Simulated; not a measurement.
# The cost of calculations on Ga3N3

Ga3N3 has 6 atoms, and is taken here as neutral and with spin multiplicity 3, which need not be its ground state. A run at the PBE0-D4/def2-TZVP level (237 basis functions) took 2.7 min, on 4 threads of an Arm Neoverse N1.

Neighbour distances: Ga–Ga 2.60 Å, Ga–N 1.83 Å. Single points, run with an electronic-structure code. Settings: def2-TZVP (237 functions); unrestricted; no search from other starts. Each one ran with 4 threads of an Arm Neoverse N1.
- PBE-D4 (started from an earlier run): 28 s; energy −5937.72582 hartree
- r²SCAN-D4 (started from an earlier run): 83 s; energy −5938.64380 hartree
- PBE0-D4: 2.7 min; energy −5937.79707 hartree

No ratio to PBE-D4 is drawn for r²SCAN-D4 or PBE0-D4, because of different settings or a start from an earlier run.

The PBE0-D4 run was launched with `dft run in.yaml --threads 4 --pin off --events-out ev --progress --plain --max-ram 4787MiB`.

Each time is the wall time of a single run on a host shared with other jobs, which makes it rough. The program was a development build of December 2026, and later builds may differ in speed. The results hold for the settings shown, and need not be converged.
